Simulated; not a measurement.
C2HBClFS: results and run times by method

C2HBClFS (SMILES FB1C(S)=C1Cl) has 7 atoms, and is taken here as neutral and with spin multiplicity 1. A run at the CCSD(T)/def2-TZVPP level (222 basis functions) took 27 s, on 4 threads of an Intel Xeon 6975P-C (Granite Rapids). Every run below took under a minute.

Neighbour distances include: C–Cl 1.69 Å, C–S 1.71 Å, B–F 1.31 Å, C–C 1.36 Å. Single points, computed with an electronic-structure code. Each one ran with 4 threads of an Intel Xeon 6975P-C (Granite Rapids).

Method        Basis                       Energy (hartree)  Correlation energy (hartree)  HOMO–LUMO gap (eV)  Dipole (D)  Wall time  Notes
BLYP-D4       def2-TZVPP (222 functions)  −1059.98365       –                             4.89                –           1.4 s
revPBE-D4     def2-TZVPP (222 functions)  −1059.82203       –                             4.93                –           1.6 s
B97M-V        def2-TZVPP (222 functions)  −1059.77872       –                             5.53                –           3.8 s
r²SCAN-D4     def2-TZVPP (222 functions)  −1059.85946       –                             5.34                1.54        2.5 s      also forces
CAM-B3LYP-D4  def2-TZVPP (222 functions)  −1059.96031       –                             9.36                –           2.1 s
HSE06-D4      def2-TZVPP (222 functions)  −1059.48662       –                             6.20                –           2.0 s
PBE0-D4       def2-TZVPP (222 functions)  −1059.51152       –                             6.98                –           1.9 s
B2PLYP        def2-TZVPP (222 functions)  −1059.61460       –                             –                   –           2.9 s      14 frozen orbitals
MP2           def2-QZVPP (398 functions)  −1058.69528       −1.08039                      –                   –           9.5 s      14 frozen orbitals
RPA@PBE       def2-TZVPP (222 functions)  −1059.08869       −1.57585                      –                   –           2.5 s      14 frozen orbitals
CCSD(T)       def2-TZVPP (222 functions)  −1058.66105       −1.07837                      –                   –           27 s       14 frozen orbitals

On like hardware and at like settings, B2PLYP/def2-TZVPP took about 2.1 times as long as BLYP-D4/def2-TZVPP, RPA@PBE/def2-TZVPP about 1.8 times and CCSD(T)/def2-TZVPP about 19 times. No ratio to BLYP-D4/def2-TZVPP is drawn for r²SCAN-D4/def2-TZVPP or MP2/def2-QZVPP, since the runs differ in settings.

Each time is the wall time of a single run on a shared host, where other jobs can slow it. The program was a development build of December 2026, and later builds may differ in speed. Unless noted, its times include a search for a lower state from other starts. Results belong to these settings; their convergence is not shown here.
